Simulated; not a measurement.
# The cost of calculations on As3

As3 has 3 atoms, and is taken here as neutral and with spin multiplicity 2. A run at the CCSD(T)/def2-SVP level (96 basis functions) finished in 6.5 s, on 4 threads of an Arm Neoverse V2, building on an earlier run.

Neighbour distances: As–As 2.30 to 2.48 Å. Single points, computed with an electronic-structure code. Settings: unrestricted; no search from other starts. Each one ran with 4 threads of an Arm Neoverse V2.

| Method | Basis | Energy (hartree) | Correlation energy (hartree) | Wall time | Notes |
| --- | --- | --- | --- | --- | --- |
| BLYP-D4 | def2-TZVP (144 functions) | −6707.82322 | – | 2.3 s | started from an earlier run |
| PBE-D4 | def2-TZVP (144 functions) | −6706.66578 | – | 2.5 s | started from an earlier run |
| r²SCAN-D4 | def2-TZVP (144 functions) | −6707.63284 | – | 6.0 s | started from an earlier run |
| HF | STO-3G (54 functions) | −6627.90143 | – | 0.40 s |  |
| HSE06-D4 | def2-TZVP (144 functions) | −6706.85360 | – | 4.3 s | started from an earlier run |
| r²SCAN0-D4 | def2-TZVP (144 functions) | −6707.58907 | – | 8.0 s | started from an earlier run |
| ωB97M-V | def2-TZVP (144 functions) | −6707.27956 | – | 17 s | started from an earlier run |
| MP2 | def2-TZVP (144 functions) | −6703.36243 | −0.72279 | 3.8 s | 27 frozen orbitals; started from an earlier run |
| RPA@PBE | def2-TZVP (144 functions) | −6703.66845 | −1.10457 | 3.6 s | 27 frozen orbitals; started from an earlier run |
| CCSD(T) | def2-SVP (96 functions) | −6702.47267 | −0.67306 | 6.5 s | 27 frozen orbitals; started from an earlier run |

No ratio to PBE-D4/def2-TZVP is drawn for the higher levels, because of different settings or a start from an earlier run. ⟨S²⟩ of the unrestricted determinant reaches 1.41, against 0.75 for a pure spin state.

The CCSD(T)/def2-SVP run was launched with `dft run in.yaml --threads 4 --pin off --events-out ev --progress --plain --max-ram 3916MiB`.

Times are wall-clock times, each measured once on a shared host, where other jobs can slow it. The program was a development build of December 2026, and later builds may differ in speed. Results belong to these settings; their convergence is not shown here.
